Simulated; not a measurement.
# How long does r²SCAN take for NaTlCl2?

The system is a crystal of composition NaTlCl2. A run at the r²SCAN level (4 atoms, 6×6×6 k mesh) took 15 s, on 1 thread of an Arm Neoverse V1, building on an earlier run. Every run below took under a minute.

Cell: 4 atoms, space group R-3m, edges of 7.669 Å, angles of 32.3°, 28.62 Å³ per atom. Single points, computed with an electronic-structure code. Settings: a 6×6×6 k mesh; no spin polarisation. Hardware for each run: 1 thread of an Arm Neoverse V1.
- LDA (plane waves to 420 eV with PAW; also forces, stress, bands on a path, DOS, Bader charges, populations and fields on a grid): 40 s; gap 3.01 eV, pressure −3.1 GPa, largest force 0.110 eV/Å
- PBE (plane waves to 420 eV with PAW; also forces, stress, bands on a path, DOS, Bader charges, populations and fields on a grid): 42 s; gap 3.25 eV, pressure 0.0 GPa, largest force 0.007 eV/Å
- r²SCAN (plane waves to 500 eV with PAW; started from an earlier run; also analysis of states): 15 s; gap 3.59 eV

No ratio to PBE is drawn for r²SCAN, since the runs differ in settings.

The r²SCAN run was launched with `dft run input.yaml --threads 1 --pin off --max-ram 2560MiB --backend cpu --events-out ev --progress --plain --runs-dir out`.

Each time is the wall time of a single run on a host shared with other jobs, which makes it rough. The times of the program are those of a development build of December 2026. Gaps are read on the k mesh, which can miss the band edges. Results belong to these settings; their convergence is not shown here.
